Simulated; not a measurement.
# The cost of calculations on B2As3

B2As3 has 5 atoms, and is taken here as neutral and with spin multiplicity 2. A run at the PBE0-D4/def2-TZVPD level (236 basis functions) needed 62 s, on 4 threads of an Arm Neoverse N1.

Neighbour distances: As–As 2.52 Å, B–As 1.92 to 2.25 Å, B–B 1.77 Å. Single points, computed with an electronic-structure code. Settings: def2-TZVPD (236 functions); unrestricted; no search from other starts. Hardware for each run: 4 threads of an Arm Neoverse N1.

| Method | Energy (hartree) | Wall time | Notes |
| --- | --- | --- | --- |
| PBE-D4 | −6756.25065 | 13 s | started from an earlier run |
| r²SCAN-D4 | −6757.25888 | 36 s | started from an earlier run |
| PBE0-D4 | −6756.43516 | 62 s |  |

No ratio to PBE-D4 is drawn for r²SCAN-D4 or PBE0-D4, because of different settings or a start from an earlier run.

The PBE0-D4 run was launched with `dft run in.yaml --threads 4 --pin off --events-out ev --progress --plain --max-ram 4787MiB`.

Times are wall-clock times, each measured once on a host shared with other jobs, which makes it rough. The program was a development build of December 2026, and later builds may differ in speed. Results belong to these settings; their convergence is not shown here.
